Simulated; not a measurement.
Timings for InH3SO2: HF and r²SCAN

InH3SO2 (SMILES O[S][InH][OH]) has 7 atoms, and is taken here as neutral and with spin multiplicity 1. A run at the r²SCAN-D4/def2-SVP level (87 basis functions) needed 0.82 s, on 2 threads of an Intel Xeon 6975P-C (Granite Rapids).

Neighbour distances include: In–S 2.44 Å, In–O 1.96 Å, S–O 1.66 Å, In–H 1.75 Å. Single points, computed with an electronic-structure code. Hardware for each run: 2 threads of an Intel Xeon 6975P-C (Granite Rapids).

Method     Basis                    Energy (hartree)  HOMO–LUMO gap (eV)  Wall time  Notes
r²SCAN-D4  def2-SVP (87 functions)  −740.28652        3.88                0.82 s     no search from other starts; core potential
HF         STO-3G (49 functions)    −6225.47076       –                   0.28 s

No ratio is drawn from the two times, since the runs differ in settings.

The r²SCAN-D4/def2-SVP run was launched with:
    dft run input.yaml --threads 2 --pin off --max-ram 5220MiB --events-out events.jsonl --progress --plain --runs-dir runs

Each time is the wall time of a single run on a host shared with other jobs, which makes it rough. The program was a development build of December 2026, and later builds may differ in speed. Unless noted, its times include a search for a lower state from other starts. The results hold for the settings shown, and need not be converged.
